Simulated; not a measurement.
# How long does CCSD(T) take for C2H3ClOS?

C2H3ClOS (SMILES OC=C(S)Cl) has 8 atoms, and is taken here as neutral and with spin multiplicity 1. A run at the CCSD(T)/def2-TZVPP level (219 basis functions) finished in 48 s, on 2 threads of an Intel Xeon 6975P-C (Granite Rapids). Every run below took under a minute.

Neighbour distances include: C–Cl 1.75 Å, C–S 1.74 Å, C–O 1.33 Å, C–C 1.34 Å. Single points, computed with an electronic-structure code. Each one ran with 2 threads of an Intel Xeon 6975P-C (Granite Rapids).

| Method | Basis | Energy (hartree) | Correlation energy (hartree) | HOMO–LUMO gap (eV) | Dipole (D) | Wall time | Notes |
| --- | --- | --- | --- | --- | --- | --- | --- |
| LDA | def2-TZVPP (219 functions) | −1007.60355 | – | 4.42 | – | 1.1 s |  |
| BLYP-D4 | def2-TZVPP (219 functions) | −1011.66917 | – | 4.43 | – | 1.7 s |  |
| B97M-V | def2-TZVPP (219 functions) | −1011.45699 | – | 4.98 | – | 6.0 s |  |
| r²SCAN-D4 | def2-TZVPP (219 functions) | −1011.56229 | – | 4.86 | 0.81 | 3.7 s | also forces |
| HSE06-D4 | def2-TZVPP (219 functions) | −1011.22152 | – | 5.81 | – | 3.0 s |  |
| LC-ωPBE | def2-TZVPP (219 functions) | −1011.35778 | – | 11.49 | – | 2.2 s |  |
| PBE0-D4 | def2-TZVPP (219 functions) | −1011.24442 | – | 6.59 | – | 2.7 s |  |
| PBE-QIDH | def2-TZVPP (219 functions) | −1011.04248 | – | – | – | 4.8 s | 13 frozen orbitals |
| MP2 | def2-QZVPP (401 functions) | −1010.46104 | −0.99927 | – | – | 18 s | 13 frozen orbitals |
| RPA@PBE | def2-TZVPP (219 functions) | −1010.84574 | −1.47693 | – | – | 4.0 s | 13 frozen orbitals |
| CCSD(T) | def2-TZVPP (219 functions) | −1010.43805 | −1.00733 | – | – | 48 s | 13 frozen orbitals |

At the same numerical settings on the same kind of machine, PBE-QIDH/def2-TZVPP took about 4.1 times as long as LDA/def2-TZVPP, RPA@PBE/def2-TZVPP about 3.4 times and CCSD(T)/def2-TZVPP about 41 times. No ratio to LDA/def2-TZVPP is drawn for r²SCAN-D4/def2-TZVPP or MP2/def2-QZVPP, since the runs differ in settings.

The CCSD(T)/def2-TZVPP run was launched with `dft run in.yaml --threads 2 --pin off --events-out ev --progress --plain --max-ram 4352MiB`.

Each time is the wall time of a single run on a host shared with other jobs, which makes it rough. The program was a development build of December 2026, and later builds may differ in speed. Unless noted, its times include a search for a lower state from other starts. The results hold for the settings shown, and need not be converged.
